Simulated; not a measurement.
# What PBE and RPA@PBE cost for C10H16N2NiO2

C10H16N2NiO2 has 31 atoms, and is taken here as neutral and with spin multiplicity 3, which need not be its ground state. A run at the RPA@PBE/def2-TZVP level (575 basis functions) took 27 s, on one NVIDIA H100 GPU and 2 threads of an AMD EPYC 7R13 (Zen 3), building on an earlier run. Every run below took under a minute.

Neighbour distances include: Ni–O 1.96 Å, Ni–N 1.93 Å, C–O 1.28 Å, C–N 1.33 Å. Single points, run with an electronic-structure code. Settings: unrestricted; no search from other starts. Hardware for each run: one NVIDIA H100 GPU and 2 threads of an AMD EPYC 7R13 (Zen 3).

| Method | Basis | Energy (hartree) | Correlation energy (hartree) | Wall time | Notes |
| --- | --- | --- | --- | --- | --- |
| PBE-D4 | def2-TZVP (575 functions) | −2158.32960 | – | 19 s | density fitting; started from an earlier run |
| r²SCAN-D4 | def2-TZVP (575 functions) | −2158.97410 | – | 40 s | density fitting; started from an earlier run |
| HF | 6-31G (185 functions) | −2153.11049 | – | 23 s |  |
| PBE0-D4 | def2-TZVP (575 functions) | −2158.35304 | – | 25 s | density fitting; started from an earlier run |
| r²SCANh-D4 | def2-TZVP (575 functions) | −2158.91527 | – | 33 s | density fitting; started from an earlier run |
| ωB97X-V | def2-TZVP (575 functions) | −2158.96948 | – | 36 s | density fitting; started from an earlier run |
| B2PLYP | def2-TZVP (575 functions) | −2158.54330 | – | 38 s | 19 frozen orbitals; density fitting; started from an earlier run |
| MP2 | def2-TZVP (575 functions) | −2156.84749 | −3.02193 | 38 s | 19 frozen orbitals; started from an earlier run |
| RPA@PBE | def2-TZVP (575 functions) | −2158.30513 | −4.82894 | 27 s | 19 frozen orbitals; started from an earlier run |

No ratio to PBE-D4/def2-TZVP is drawn for the higher levels, because of different settings or a start from an earlier run. A busy host probably lengthened these runs.

The RPA@PBE/def2-TZVP run was launched with `dft run in.yaml --threads 2 --pin off --events-out ev --progress --plain --max-ram 32768MiB --backend cuda --devices 0, --max-vram 18GiB`.

Each time is the wall time of a single run on a shared host, where other jobs can slow it. Other jobs may have used the GPU too. The times of the program are those of a development build of December 2026. Results belong to these settings; their convergence is not shown here.
